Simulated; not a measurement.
# How long does HSE06 take for LiSi54O108?

The system is a supercell of composition LiSi54O108 with a charge of +1 per cell. A run at the HSE06 level (163 atoms, 1×1×1 shifted k mesh) took 78 s, on one NVIDIA GB200 GPU and 8 threads of an Arm Neoverse V2. Every run below took under five minutes.

Cell: 163 atoms, edges of 14.852, 14.852 and 10.886 Å, angles of 90°, 90° and 120°, 12.76 Å³ per atom. Single point with forces, populations and analysis of states, computed with an electronic-structure code. Settings: plane waves to 420 eV with PAW; a 1×1×1 shifted k mesh; no spin polarisation; symmetry off. HSE06 took 78 s on one NVIDIA GB200 GPU and 8 threads of an Arm Neoverse V2. Result: gap 8.05 eV, largest force 0.261 eV/Å.

Starting cell: 163 atoms, edges of 14.852, 14.852 and 10.886 Å, angles of 90°, 90° and 120°, 12.76 Å³ per atom. Its atoms' positions may differ from those above. Relaxation of the atoms, run with an electronic-structure code. Further output: populations. Settings: plane waves to 420 eV with PAW; a 1×1×1 shifted k mesh; no spin polarisation; symmetry off. PBEsol took 26 s on one NVIDIA GB200 GPU and 8 threads of an Arm Neoverse V2. Result: gap 6.09 eV.

The HSE06 run was launched with `dft run in.yaml --threads 8 --pin off --max-ram 118750MiB --runs-dir r --events-out ev --progress --plain --backend cuda --devices 0, --max-vram 170GiB`.

Times are wall-clock times, each measured once on a host shared with other jobs, which makes it rough. Other jobs may have used the GPU too. The program was a development build of December 2026, and later builds may differ in speed. Gaps lie between the cell's highest filled and lowest empty level on the k mesh. Results belong to these settings; their convergence is not shown here.
